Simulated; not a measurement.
# Al14SiN16 at 4 levels of theory: results, times and hardware

The system is a supercell of composition Al14SiN16 with a charge of −2 per cell. A run at the HSE06 level (31 atoms, 1×1×1 shifted k mesh) took 9.5 s, on 8 threads of an Arm Neoverse V2. Every run below took under ten seconds.

Cell: 31 atoms, edges of 6.260, 6.260 and 10.035 Å, angles of 90°, 90° and 120°, 10.98 Å³ per atom. Single points with forces, run with an electronic-structure code. Settings: no spin polarisation. Hardware for each run: 8 threads of an Arm Neoverse V2.

| Method | Basis | k mesh | Gap (eV) | Largest force (eV/Å) | Wall time |
| --- | --- | --- | --- | --- | --- |
| LDA | PAW (an earlier set), 420 eV | 1×1×1 shifted | 2.86 | 0.277 | 1.1 s |
| PBE | PAW (an earlier set), 420 eV | 2×2×2 shifted | 2.57 | 0.453 | 2.4 s |
| r²SCAN | PAW (an earlier set), 500 eV | 1×1×1 shifted | 3.39 | 0.298 | 2.2 s |
| HSE06 | PAW (an earlier set), 420 eV | 1×1×1 shifted | 4.28 | 0.376 | 9.5 s |

With matching settings and hardware, HSE06 took about 9.0 times as long as LDA. No ratio to LDA is drawn for r²SCAN, since the runs differ in settings. The gap is 1.42 eV wider with HSE06 than with LDA.

The HSE06 run was launched with `dft run input.yaml --threads 8 --pin off --max-ram 18841MiB --backend cpu --events-out ev --progress --plain --runs-dir out`.

Each time is the wall time of a single run on a host shared with other jobs, which makes it rough. The times of the program are those of a development build of December 2026. Gaps lie between the cell's highest filled and lowest empty level on the k mesh. The 1×1×1 mesh is coarse, and a denser one would cost more. Results belong to these settings; their convergence is not shown here.
